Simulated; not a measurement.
# What PBE and r²SCAN cost for Rb2OsO3

The system is a crystal of composition Rb2OsO3. A run at the r²SCAN level (6 atoms, 6×6×4 k mesh) took 78 s, on 1 thread of an Intel Xeon 6975P-C (Granite Rapids). Every run below took under five minutes.

Cell: 6 atoms, space group P-6m2, edges of 7.772, 7.772 and 6.700 Å, angles of 90°, 90° and 120°, 58.42 Å³ per atom. Single points with forces, stress and populations, computed with an electronic-structure code. Settings: a 6×6×4 k mesh; spin-polarised. Each run used 1 thread of an Intel Xeon 6975P-C (Granite Rapids).
- PBE (plane waves to 420 eV with PAW; also bands on a path, DOS, Bader charges and fields on a grid): 3.3 min; gap 0.73 eV, pressure 0.0 GPa, largest force 0.007 eV/Å, net moment 2.00 μB
- r²SCAN (plane waves to 500 eV with PAW): 78 s; gap 1.54 eV, pressure −0.5 GPa, largest force 0.474 eV/Å, net moment 2.00 μB

No cost ratio is given, since the runs differ in settings.

The r²SCAN run was launched with `dft run input.yaml --threads 1 --pin off --max-ram 2560MiB --backend cpu --events-out ev --progress --plain --runs-dir out`.

Times are wall-clock times, each measured once on a shared host, where other jobs can slow it. The times of the program are those of a development build of December 2026. With spin, its times can include a search for a lower state. Gaps are read on the k mesh, which can miss the band edges. Some runs may not have reached the lowest state. Results belong to these settings; their convergence is not shown here.
